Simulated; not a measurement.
# What RPA@HSE06 and B97M-V cost for CH6Cl2Si2

CH6Cl2Si2 has 11 atoms, and is taken here with a charge of +1 and with spin multiplicity 2. A run at the B97M-V/aug-pcseg-2 level (384 basis functions) finished in 1.9 min, on 4 threads of an Arm Neoverse V1.

Neighbour distances: Si–Cl 2.05 Å, Si–C 1.84 to 1.88 Å, Si–H 1.48 to 1.49 Å, C–H 1.09 to 1.10 Å. Single points, run with an electronic-structure code. Settings: unrestricted. Hardware for each run: 4 threads of an Arm Neoverse V1.
- B97M-V (aug-pcseg-2, 384 functions; density fitting; also forces): 1.9 min; energy −1540.51879 hartree
- RPA@HSE06 (STO-3G, 47 functions; 21 frozen orbitals): 6.5 s; energy −1521.36130 hartree, correlation energy −0.33167 hartree

No cost ratio is given, since the runs differ in settings.

The B97M-V/aug-pcseg-2 run was launched with `dft run in.yaml --threads 4 --pin off --events-out ev --progress --plain --max-ram 10444MiB`.

Times are wall-clock times, each measured once on a host shared with other jobs, which makes it rough. The program was a development build of December 2026, and later builds may differ in speed. Unless noted, its times include a search for a lower state from other starts. Results belong to these settings; their convergence is not shown here.
